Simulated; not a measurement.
# PtTe2: results and run times by method

The system is a crystal of composition PtTe2. A run at the HSE06 level (3 atoms, 6×6×6 k mesh) took 2.4 min, on 2 threads of an Arm Neoverse V1. Every run below took under five minutes.

Cell: 3 atoms, space group R3m, edges of 6.421 Å, angles of 35.2°, 26.13 Å³ per atom. Single points with forces and stress, run with an electronic-structure code. Settings: no spin polarisation.

| Method | Basis | k mesh | Gap (eV) | Pressure (GPa) | Largest force (eV/Å) | Wall time | Hardware | Notes |
| --- | --- | --- | --- | --- | --- | --- | --- | --- |
| PBE | PAW, 420 eV | 8×8×8 | none | 2.8 | 0.318 | 15 s | 2 threads, Arm Neoverse V1 | also bands on a path and fields on a grid |
| r²SCAN | PAW, 500 eV | 6×6×6 | none | 1.4 | 0.100 | 5.3 s | 4 threads, Arm Neoverse V1 |  |
| HSE06 | PAW, 420 eV | 6×6×6 | none | −0.3 | 0.418 | 2.4 min | 2 threads, Arm Neoverse V1 |  |

No ratio to PBE is drawn for r²SCAN or HSE06, since the runs differ in hardware or settings.

Starting cell: 3 atoms, space group R3m, edges of 6.222 Å, angles of 36.1°, 24.91 Å³ per atom. Relaxation of cell and atoms, computed with an electronic-structure code. Settings: plane waves to 500 eV with PAW; an 8×8×8 k mesh; no spin polarisation. r²SCAN+rVV10 took 2.6 min on 2 threads of an Arm Neoverse V1. Result: relaxed volume 26.13 Å³/atom, no gap.

The HSE06 run was launched with `dft run input.yaml --threads 2 --pin off --max-ram 2211MiB --backend cpu --events-out ev --progress --plain --runs-dir out`.

Times are wall-clock times, each measured once on a host shared with other jobs, which makes it rough. The times of the program are those of a development build of December 2026. The results hold for the settings shown, and need not be converged.
